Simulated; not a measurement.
# What PBE0 and CCSD(T) cost for GaAlBSiH3

GaAlBSiH3 has 7 atoms, and is taken here as neutral and with spin multiplicity 1. A run at the CCSD(T)/def2-SVP level (97 basis functions) took 8.1 s, on 1 thread of an Arm Neoverse V2. Every run below took under a minute.

Neighbour distances include: Ga–B 2.23 Å, Al–Si 2.29 Å, B–Si 1.91 Å, Al–B 2.08 Å. Single points, computed with an electronic-structure code. Each one ran with 1 thread of an Arm Neoverse V2.

| Method | Basis | Energy (hartree) | Correlation energy (hartree) | HOMO–LUMO gap (eV) | Dipole (D) | Wall time | Notes |
| --- | --- | --- | --- | --- | --- | --- | --- |
| PBE0 | def2-TZVPD (204 functions) | −2482.86006 | – | 3.84 | 1.37 | 14 s | also forces |
| MP2 | def2-TZVPP (205 functions) | −2480.97206 | −0.51347 | – | – | 8.7 s | 20 frozen orbitals |
| CCSD(T) | def2-SVP (97 functions) | −2480.50092 | −0.50260 | – | – | 8.1 s | 20 frozen orbitals |

No ratio to PBE0/def2-TZVPD is drawn for MP2/def2-TZVPP or CCSD(T)/def2-SVP, since the runs differ in settings.

The CCSD(T)/def2-SVP run was launched with `dft run input.yaml --threads 1 --pin off --max-ram 2610MiB --events-out events.jsonl --progress --plain --runs-dir runs`.

Times are wall-clock times, each measured once on a host shared with other jobs, which makes it rough. The program was a development build of December 2026, and later builds may differ in speed. Unless noted, its times include a search for a lower state from other starts. The results hold for the settings shown, and need not be converged.
